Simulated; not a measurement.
# What BLYP and CCSD(T) cost for C4H2F4

C4H2F4 (SMILES FC1=C(F)C(F)C1F) has 10 atoms, and is taken here as neutral and with spin multiplicity 1. A run at the CCSD(T)/def2-TZVPP level (276 basis functions) took 9.7 min, on 4 threads of an Arm Neoverse V1. Every run below took under ten minutes.

Neighbour distances: C–F 1.31 to 1.37 Å, C–C 1.33 to 1.56 Å, C–H 1.09 Å. Single points, run with an electronic-structure code. Each run used 4 threads of an Arm Neoverse V1.

| Method | Basis | Energy (hartree) | Correlation energy (hartree) | HOMO–LUMO gap (eV) | Dipole (D) | Wall time | Notes |
| --- | --- | --- | --- | --- | --- | --- | --- |
| BLYP-D4 | def2-TZVPP (276 functions) | −553.09004 | – | 5.56 | – | 2.6 s |  |
| revPBE-D4 | def2-TZVPP (276 functions) | −553.01058 | – | 5.63 | – | 2.5 s |  |
| B97M-V | def2-TZVPP (276 functions) | −553.02116 | – | 6.24 | – | 13 s |  |
| r²SCAN-D4 | def2-TZVPP (276 functions) | −552.90989 | – | 6.09 | 0.06 | 6.5 s | also forces |
| HSE06-D4 | def2-TZVPP (276 functions) | −552.58518 | – | 7.16 | – | 4.3 s |  |
| PBE0-D4 | def2-TZVPP (276 functions) | −552.60939 | – | 7.95 | – | 4.0 s |  |
| ωB97X-V | def2-TZVPP (276 functions) | −552.98359 | – | 12.56 | – | 9.5 s |  |
| PBE-QIDH | def2-TZVPP (276 functions) | −552.52369 | – | – | – | 8.5 s | 8 frozen orbitals |
| MP2 | def2-QZVPP (516 functions) | −552.30827 | −1.74328 | – | – | 34 s | 8 frozen orbitals |
| RPA@PBE | def2-TZVPP (276 functions) | −552.88101 | −2.43723 | – | – | 8.0 s | 8 frozen orbitals |
| CCSD(T) | def2-TZVPP (276 functions) | −552.22405 | −1.68270 | – | – | 9.7 min | 8 frozen orbitals |

At the same numerical settings on the same kind of machine, PBE-QIDH/def2-TZVPP took about 3.3 times as long as BLYP-D4/def2-TZVPP, RPA@PBE/def2-TZVPP about 3.1 times and CCSD(T)/def2-TZVPP about 230 times. No ratio to BLYP-D4/def2-TZVPP is drawn for r²SCAN-D4/def2-TZVPP or MP2/def2-QZVPP, since the runs differ in settings.

The CCSD(T)/def2-TZVPP run was launched with `dft run in.yaml --threads 4 --pin off --events-out ev --progress --plain --max-ram 11315MiB`.

Times are wall-clock times, each measured once on a host shared with other jobs, which makes it rough. The times of the program are those of a development build of December 2026. Unless noted, its times include a search for a lower state from other starts. The results hold for the settings shown, and need not be converged.
